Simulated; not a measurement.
# The cost of calculations on C4H7N3O

C4H7N3O (SMILES COc1nccn1N) has 15 atoms, and is taken here as neutral and with spin multiplicity 1. A run at the CCSD(T)/def2-SVP level (147 basis functions) took 2.3 min, on 2 threads of an Arm Neoverse N1. Every run below took under five minutes.

Neighbour distances include: C–O 1.34 to 1.42 Å, N–N 1.39 Å, C–N 1.31 to 1.39 Å, C–C 1.37 Å. Single points, computed with an electronic-structure code. Each one ran with 2 threads of an Arm Neoverse N1.
- MP2 (def2-TZVPP, 346 functions; 8 frozen orbitals): 30 s; energy −395.34273 hartree, correlation energy −1.48774 hartree
- CCSD(T) (def2-SVP, 147 functions; 8 frozen orbitals): 2.3 min; energy −394.70044 hartree, correlation energy −1.29481 hartree

No ratio is drawn from the two times, since the runs differ in settings.

Another geometry was used too. Neighbour distances include: C–O 1.34 to 1.42 Å, N–N 1.39 Å, C–N 1.30 to 1.38 Å, C–C 1.36 Å. Single point, computed with an electronic-structure code. Settings: def2-SVP (147 functions); no search from other starts. r²SCAN-D4 took 5.4 s on 2 threads of an Arm Neoverse N1. Result: energy −395.55984 hartree, HOMO–LUMO gap 5.52 eV.

The CCSD(T)/def2-SVP run was launched with `dft run input.yaml --threads 2 --pin off --max-ram 5220MiB --events-out events.jsonl --progress --plain --runs-dir runs`.

Each time is the wall time of a single run on a shared host, where other jobs can slow it. The times of the program are those of a development build of December 2026. Unless noted, its times include a search for a lower state from other starts. The results hold for the settings shown, and need not be converged.
